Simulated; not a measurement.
# CH4CuGaOSi: results and run times by method

CH4CuGaOSi has 9 atoms, and is taken here as neutral and with spin multiplicity 1. A run at the CCSD(T)/def2-SVP level (129 basis functions) needed 54 s, on 2 threads of an Arm Neoverse V1.

Neighbour distances include: Cu–Si 2.24 Å, Ga–O 1.87 Å, Si–O 1.66 Å, Si–C 1.90 Å. Single points, run with an electronic-structure code. Each run used 2 threads of an Arm Neoverse V1.

| Method | Basis | Energy (hartree) | Correlation energy (hartree) | HOMO–LUMO gap (eV) | Dipole (D) | Wall time | Notes |
| --- | --- | --- | --- | --- | --- | --- | --- |
| PBE0 | def2-TZVPD (258 functions) | −3969.97697 | – | 3.47 | 6.55 | 22 s | also forces |
| MP2 | def2-TZVPP (272 functions) | −3967.90098 | −1.62900 | – | – | 15 s | 21 frozen orbitals |
| CCSD(T) | def2-SVP (129 functions) | −3966.59327 | −1.04711 | – | – | 54 s | 21 frozen orbitals |

No ratio to PBE0/def2-TZVPD is drawn for MP2/def2-TZVPP or CCSD(T)/def2-SVP, since the runs differ in settings.

Another geometry was used too. Neighbour distances include: Cu–Si 2.27 Å, Ga–O 1.83 Å, Si–O 1.62 Å, Si–C 1.94 Å. Single point, run with an electronic-structure code. Settings: def2-SVP (129 functions); no search from other starts. r²SCAN-D4 took 3.9 s on 2 threads of an Arm Neoverse V1. Result: energy −3969.88488 hartree.

The CCSD(T)/def2-SVP run was launched with `dft run input.yaml --threads 2 --pin off --max-ram 4350MiB --events-out events.jsonl --progress --plain --runs-dir runs`.

Times are wall-clock times, each measured once on a host shared with other jobs, which makes it rough. The program was a development build of December 2026, and later builds may differ in speed. Unless noted, its times include a search for a lower state from other starts. The results hold for the settings shown, and need not be converged.
